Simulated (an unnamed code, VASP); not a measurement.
# PdIn at 2 levels of theory: results, times and hardware

The system is a crystal of composition PdIn. A relaxation of cell and atoms at the r²SCAN level (4 atoms, 12×12×8 k mesh) took 57 s in the unnamed code, on 1 thread of an AMD EPYC 9R45 (Zen 5).

Starting cell: 4 atoms, space group P6_3/mmc, edges of 4.203, 4.203 and 5.669 Å, angles of 90°, 90° and 120°, 21.68 Å³ per atom. Relaxation of cell and atoms, computed with the unnamed code. Settings: plane waves to 500 eV with PAW; a 12×12×8 k mesh; no spin polarisation. r²SCAN took 57 s on 1 thread of an AMD EPYC 9R45 (Zen 5). Result: relaxed volume 20.24 Å³/atom, no gap.

Another cell: 4 atoms, space group P6_3/mmc, edges of 4.194, 4.194 and 5.562 Å, angles of 90°, 90° and 120°, 21.18 Å³ per atom. Single point with forces and stress, computed with VASP 6.6.1. Settings: plane waves to 500 eV with PAW (In_d, Pd); a 6×6×4 k mesh; no spin polarisation; PBEsol. Result: no gap, pressure −5.5 GPa.

The r²SCAN run was launched with `dft run input.yaml --threads 1 --pin off --max-ram 2560MiB --backend cpu --events-out ev --progress --plain --runs-dir out`.

Each time is the wall time of a single run on a shared host, where other jobs can slow it. The unnamed code was a development build of December 2026, and later builds may differ in speed. The results hold for the settings shown, and need not be converged.
